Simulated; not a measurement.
# MgSiNH2Br at 2 levels of theory: results, times and hardware

MgSiNH2Br has 6 atoms, and is taken here as neutral and with spin multiplicity 1. A run at the CCSD(T)/def2-TZVP level (160 basis functions) needed 91 s, on 2 threads of an Intel Xeon at 2.5 GHz (Skylake/Cascade Lake). Every run below took under five minutes.

Neighbour distances include: Si–Br 2.48 Å, Mg–Br 2.65 Å, Mg–Si 3.08 Å, Si–N 1.67 Å. Single points, computed with an electronic-structure code. Each run used 2 threads of an Intel Xeon at 2.5 GHz (Skylake/Cascade Lake).

| Method | Basis | Energy (hartree) | Correlation energy (hartree) | HOMO–LUMO gap (eV) | Dipole (D) | Wall time | Notes |
| --- | --- | --- | --- | --- | --- | --- | --- |
| PBE0 | def2-TZVPD (190 functions) | −3119.20699 | – | 5.17 | 2.45 | 14 s | also forces |
| CCSD(T) | def2-TZVP (160 functions) | −3117.52775 | −0.83863 | – | – | 91 s | 16 frozen orbitals |

No cost ratio is given, since the runs differ in settings.

The CCSD(T)/def2-TZVP run was launched with `dft run input.yaml --threads 2 --pin off --max-ram 4350MiB --events-out events.jsonl --progress --plain --runs-dir runs`.

Each time is the wall time of a single run on a shared host, where other jobs can slow it. The times of the program are those of a development build of December 2026. Unless noted, its times include a search for a lower state from other starts. Results belong to these settings; their convergence is not shown here.
